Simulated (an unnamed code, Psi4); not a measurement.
The cost of calculations on CH7AlSi

CH7AlSi has 10 atoms, and is taken here with a charge of +1 and with spin multiplicity 2. A run at the ωB97X-D/def2-SVPD level (124 basis functions) finished in 13 s in Psi4, on 1 thread of an Intel Xeon 6975P-C (Granite Rapids).

Neighbour distances include: Al–Si 2.46 Å, Al–C 1.96 Å, Si–H 1.49 to 1.50 Å, Al–H 1.59 Å. Single point, run with Psi4 1.11. Settings: def2-SVPD (124 functions); unrestricted; density fitting. ωB97X-D took 13 s on 1 thread of an Intel Xeon 6975P-C (Granite Rapids). Result: energy −573.66463 hartree.

Another geometry was used too. Neighbour distances include: Al–Si 2.49 Å, Al–C 1.99 Å, Si–H 1.49 to 1.50 Å, Al–H 1.61 Å. Single point, run with the unnamed code. Settings: 3-21G (49 functions); unrestricted HF. Result: energy −569.35703 hartree.

The ωB97X-D/def2-SVPD run was launched with:
    python run.py

Times are wall-clock times, each measured once on a shared host, where other jobs can slow it. Results belong to these settings; their convergence is not shown here.
